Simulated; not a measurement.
How long does r²SCAN take for CH3BNaSe?

CH3BNaSe has 7 atoms, and is taken here with a charge of −1 and with spin multiplicity 1. A run at the r²SCAN-D4/def2-SVPD level (123 basis functions) took 3.9 s, on 2 threads of an Arm Neoverse V1. Every run below took under ten seconds.

Neighbour distances include: Na–Se 2.86 Å, C–Se 2.00 Å, Na–C 2.86 Å, Na–B 3.08 Å. Single points, run with an electronic-structure code. Hardware for each run: 2 threads of an Arm Neoverse V1.

Method     Basis                      Energy (hartree)  Wall time  Notes
r²SCAN-D4  def2-SVPD (123 functions)  −2628.10292       3.9 s      no search from other starts
HF         STO-3G (40 functions)      −2596.65031       0.20 s

No ratio is drawn from the two times, since the runs differ in settings.

The r²SCAN-D4/def2-SVPD run was launched with:
    dft run input.yaml --threads 2 --pin off --max-ram 4350MiB --events-out events.jsonl --progress --plain --runs-dir runs

Each time is the wall time of a single run on a host shared with other jobs, which makes it rough. The program was a development build of December 2026, and later builds may differ in speed. Unless noted, its times include a search for a lower state from other starts. The results hold for the settings shown, and need not be converged.
